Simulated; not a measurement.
# CH4CaGe at 2 levels of theory: results, times and hardware

CH4CaGe has 7 atoms, and is taken here as neutral and with spin multiplicity 1. A run at the CCSD(T)/def2-TZVP level (139 basis functions) finished in 25 s, on 1 thread of an Intel Xeon 6975P-C (Granite Rapids).

Neighbour distances include: Ca–Ge 3.08 Å, Ge–C 1.89 Å, Ca–C 2.52 Å, Ge–H 1.71 Å. Single points, computed with an electronic-structure code. Each one ran with 1 thread of an Intel Xeon 6975P-C (Granite Rapids).

| Method | Basis | Energy (hartree) | Correlation energy (hartree) | HOMO–LUMO gap (eV) | Dipole (D) | Wall time | Notes |
| --- | --- | --- | --- | --- | --- | --- | --- |
| PBE0 | def2-TZVPD (163 functions) | −2794.56969 | – | 4.22 | 0.88 | 6.0 s | also forces |
| CCSD(T) | def2-TZVP (139 functions) | −2792.96401 | −0.68920 | – | – | 25 s | 15 frozen orbitals |

No cost ratio is given, since the runs differ in settings.

The CCSD(T)/def2-TZVP run was launched with `dft run input.yaml --threads 1 --pin off --max-ram 2610MiB --events-out events.jsonl --progress --plain --runs-dir runs`.

Each time is the wall time of a single run on a shared host, where other jobs can slow it. The program was a development build of December 2026, and later builds may differ in speed. Unless noted, its times include a search for a lower state from other starts. Results belong to these settings; their convergence is not shown here.
